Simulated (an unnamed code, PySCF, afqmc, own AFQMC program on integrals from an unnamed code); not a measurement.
Timings for GaH3Se: PBE, CCSDT(Q) and more

GaH3Se (SMILES [GaH2][SeH]) has 5 atoms, and is taken here as neutral and with spin multiplicity 1. A run at the CCSDT(Q)/cc-pVDZ level (69 basis functions) took 15 s in the unnamed code, on 1 thread of an AMD EPYC 7R13 (Zen 3).

Neighbour distances: Ga–Se 2.32 Å, Se–H 1.47 Å, Ga–H 1.56 Å. Single points, computed with the unnamed code. Settings: aug-cc-pVDZ (99 functions). Each one ran with 1 thread of an Arm Neoverse V2.

Method   Energy (hartree)  Correlation energy (hartree)  HOMO–LUMO gap (eV)  Wall time  Notes
PBE      −4327.50966       –                             3.93                11 s
SVWN5    −4321.71319       –                             3.83                7.5 s
r²SCAN   −4328.14438       –                             4.44                22 s
HF       −4324.80377       –                             10.33               5.4 s
B3LYP    −4328.26095       –                             5.25                14 s
PBE0     −4327.63188       –                             5.72                13 s
ωB97M-V  −4327.92110       –                             9.35                84 s
B2PLYP   −4327.33870       –                             –                   21 s       18 frozen orbitals
MP2      −4325.04416       −0.24039                      –                   6.6 s      18 frozen orbitals
RPA@PBE  −4325.21119       −0.44627                      –                   17 s       18 frozen orbitals
CCSD(T)  −4325.08501       −0.28124                      –                   33 s       18 frozen orbitals

On like hardware and at like settings, B2PLYP took about 2.8 times as long as SVWN5, MP2 about 0.88 times and RPA@PBE about 2.3 times. A ratio under one can come from fewer iterations or a quieter host. No ratio to SVWN5 is drawn for CCSD(T), since the runs differ in settings. MP2 gives 85 % of the correlation energy of CCSD(T).

The geometry is the same as above. Single points, computed with PySCF 2.14.0. Each run used 1 thread of an Arm Neoverse V2.

Method      Basis                      Energy (hartree)  HOMO–LUMO gap (eV)  Dipole (D)
PBEsol-D4   6-31G (60 functions)       −4323.75575       3.93                1.31
G₀W₀@TPSSh  def2-TZVP (114 functions)  –                 9.25                –

The GW gap is that between quasiparticle levels.

Neighbour distances: Ga–Se 2.32 Å, Se–H 1.47 Å, Ga–H 1.56 Å. Single point, computed with afqmc (an in-house AFQMC program). Settings: cc-pVDZ (69 functions); 12 correlated electrons; integrals made beforehand. AFQMC/HF (phaseless, with the HF trial state; statistical error 1.95 millihartree) result: energy −4325.02402 hartree.

The geometry is the same as just above. Single points, run with the unnamed code. Settings: cc-pVDZ (69 functions). Hardware for each run: 1 thread of an AMD EPYC 7R13 (Zen 3).

Method    Energy (hartree)  Correlation energy (hartree)  Wall time  Notes
PBE       −4327.50551       –                             2.7 s      unrestricted
CCSDT(Q)  −4325.02361       −0.22381                      15 s       28 frozen orbitals

No ratio is drawn from the two times, since the runs differ in settings.

The CCSDT(Q)/cc-pVDZ run was launched with:
    dft run in.yaml --threads 1 --pin off --events-out ev --progress --plain --max-ram 1843MiB

Times are wall-clock times, each measured once on a host shared with other jobs, which makes it rough. The unnamed code was a development build of December 2026, and later builds may differ in speed. Unless noted, its times include a search for a lower state from other starts. The results hold for the settings shown, and need not be converged.
